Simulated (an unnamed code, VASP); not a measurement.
How long does r²SCAN take for BeAuCl3?

The system is a crystal of composition BeAuCl3. A relaxation of cell and atoms at the r²SCAN+rVV10 level (10 atoms, 4×4×4 k mesh) finished in 33 min in VASP, with 1 MPI rank on an AMD EPYC (Zen 5).

Starting cell: 10 atoms, space group Pm-3m, edges of 6.946 Å, angles of 60°, 23.70 Å³ per atom. Relaxation of cell and atoms, computed with VASP 6.6.1. Settings: plane waves to 660 eV with PAW (Au, Be, Cl); a 4×4×4 k mesh; no spin polarisation. r²SCAN+rVV10 took 33 min with 1 MPI rank on an AMD EPYC (Zen 5). Result: relaxed volume 24.32 Å³/atom, no gap.

The time of r²SCAN+rVV10 includes a first relaxation with PBE, which took 3.1 min.

Starting cell: 10 atoms, space group Fm-3m, edges of 6.936 Å, angles of 60°, 23.59 Å³ per atom. Relaxation of cell and atoms, run with the unnamed code. Settings: plane waves to 420 eV with PAW; a 4×4×4 k mesh; no spin polarisation; PBEsol. Result: relaxed volume 23.70 Å³/atom, no gap.

Each step of the r²SCAN+rVV10 run was launched with:
    mpirun -np 1 vasp_std > vasp.out

Each time is the wall time of a single run on a host shared with other jobs, which makes it rough. The results hold for the settings shown, and need not be converged.
